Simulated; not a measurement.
What HF and r²SCAN cost for C4H3BrFN

C4H3BrFN (SMILES N#CC(=CBr)CF) has 10 atoms, and is taken here as neutral and with spin multiplicity 1. A run at the r²SCAN-D4/def2-SVP level (131 basis functions) needed 2.0 s, on 4 threads of an Arm Neoverse V1. Every run below took under ten seconds.

Neighbour distances include: C–Br 1.87 Å, C–F 1.37 Å, C–N 1.15 Å, C–C 1.34 to 1.51 Å. Single points, run with an electronic-structure code. Each one ran with 4 threads of an Arm Neoverse V1.

Method     Basis                     Energy (hartree)  Wall time  Notes
r²SCAN-D4  def2-SVP (131 functions)  −2882.21111       2.0 s      no search from other starts
HF         STO-3G (51 functions)     −2847.74709       0.20 s

No cost ratio is given, since the runs differ in settings.

The r²SCAN-D4/def2-SVP run was launched with:
    dft run input.yaml --threads 4 --pin off --max-ram 7830MiB --events-out events.jsonl --progress --plain --runs-dir runs

Each time is the wall time of a single run on a shared host, where other jobs can slow it. The program was a development build of December 2026, and later builds may differ in speed. Unless noted, its times include a search for a lower state from other starts. The results hold for the settings shown, and need not be converged.
